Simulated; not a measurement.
# Mg2H2 at 11 levels of theory: results, times and hardware

Mg2H2 has 4 atoms, and is taken here as neutral and with spin multiplicity 5, which need not be its ground state. A run at the CCSDT(Q)/cc-pVDZ level (46 basis functions) needed 7.5 s, on 1 thread of an Arm Neoverse V2. Every run below took under ten seconds.

Neighbour distances: Mg–Mg 2.86 Å, Mg–H 1.90 Å. Single points, computed with an electronic-structure code. Settings: cc-pVDZ (46 functions). Each one ran with 1 thread of an Arm Neoverse V2.

| Method | Energy (hartree) | Correlation energy (hartree) | Wall time | Notes |
| --- | --- | --- | --- | --- |
| PBE | −400.87861 | – | 1.2 s | unrestricted |
| r²SCAN | −401.08430 | – | 3.2 s | unrestricted; also forces |
| HF | −400.18530 | – | 0.45 s | unrestricted |
| B3LYP | −401.16718 | – | 2.0 s | unrestricted |
| BHLYP | −401.11691 | – | 1.8 s | unrestricted |
| HSE06 | −400.90674 | – | 2.3 s | unrestricted |
| B2PLYP | −400.88360 | – | 2.0 s | 10 frozen orbitals; unrestricted |
| MP2 | −400.22763 | −0.04793 | 1.0 s | 10 frozen orbitals; restricted open-shell; also forces |
| RPA@PBE | −400.33461 | −0.16353 | 1.6 s | 10 frozen orbitals; unrestricted |
| CCSD(T) | −400.25744 | −0.07214 | 2.8 s | 10 frozen orbitals; unrestricted; also forces |
| CCSDT(Q) | −400.25840 | −0.07310 | 7.5 s | 10 frozen orbitals; unrestricted |

No ratio to PBE is drawn for the higher levels, because of different settings or searches for a lower state. CCSDT(Q) lies 0.96 millihartree below CCSD(T).

The CCSDT(Q) run was launched with `dft run in.yaml --threads 1 --pin off --events-out ev --progress --plain --max-ram 2393MiB`.

Each time is the wall time of a single run on a host shared with other jobs, which makes it rough. The times of the program are those of a development build of December 2026. Unless noted, its times include a search for a lower state from other starts. Results belong to these settings; their convergence is not shown here.
